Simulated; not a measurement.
# C2H2F3I: results and run times by method

C2H2F3I has 8 atoms, and is taken here with a charge of +1 and with spin multiplicity 2. A run at the ωB97M-V/def2-TZVPD level (271 basis functions) needed 1.9 min, on 4 threads of an Arm Neoverse V1. Every run below took under five minutes.

Neighbour distances: C–I 2.14 Å, C–F 1.34 to 1.36 Å, C–C 1.52 Å, C–H 1.09 Å. Single points, run with an electronic-structure code. Settings: unrestricted. Each one ran with 4 threads of an Arm Neoverse V1.

| Method | Basis | Energy (hartree) | Wall time | Notes |
| --- | --- | --- | --- | --- |
| B3LYP | ANO-RCC-VTZP (246 functions) | −7492.73525 | 2.2 min |  |
| ωB97M-V | def2-TZVPD (271 functions) | −674.31194 | 1.9 min | core potential; also forces |

No cost ratio is given, since the runs differ in settings.

The ωB97M-V/def2-TZVPD run was launched with `dft run in.yaml --threads 4 --pin off --events-out ev --progress --plain --max-ram 10444MiB`.

Each time is the wall time of a single run on a host shared with other jobs, which makes it rough. The program was a development build of December 2026, and later builds may differ in speed. Unless noted, its times include a search for a lower state from other starts. Results belong to these settings; their convergence is not shown here.
